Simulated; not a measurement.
# How long does r²SCAN take for Ta2In?

The system is a crystal of composition Ta2In. A run at the r²SCAN level (3 atoms, 14×14×14 k mesh) needed 49 s, on 1 thread of an Arm Neoverse V1.

Cell: 3 atoms, space group I4/mmm, edges of 5.348 Å, angles of 141.7°, 141.7° and 55.3°, 19.48 Å³ per atom. Single points with forces and stress, computed with an electronic-structure code. Settings: a 14×14×14 k mesh; no spin polarisation. Each one ran with 1 thread of an Arm Neoverse V1.
- PBE (plane waves to 420 eV with PAW; also bands on a path, DOS, Bader charges, populations and fields on a grid): 97 s; no gap, pressure 0.0 GPa, largest force 0.000 eV/Å
- r²SCAN (plane waves to 500 eV with PAW): 49 s; no gap, pressure −2.8 GPa, largest force 0.048 eV/Å

No cost ratio is given, since the runs differ in settings.

The r²SCAN run was launched with `dft run input.yaml --threads 1 --pin off --max-ram 2560MiB --backend cpu --events-out ev --progress --plain --runs-dir out`.

Each time is the wall time of a single run on a host shared with other jobs, which makes it rough. The program was a development build of December 2026, and later builds may differ in speed. The results hold for the settings shown, and need not be converged.
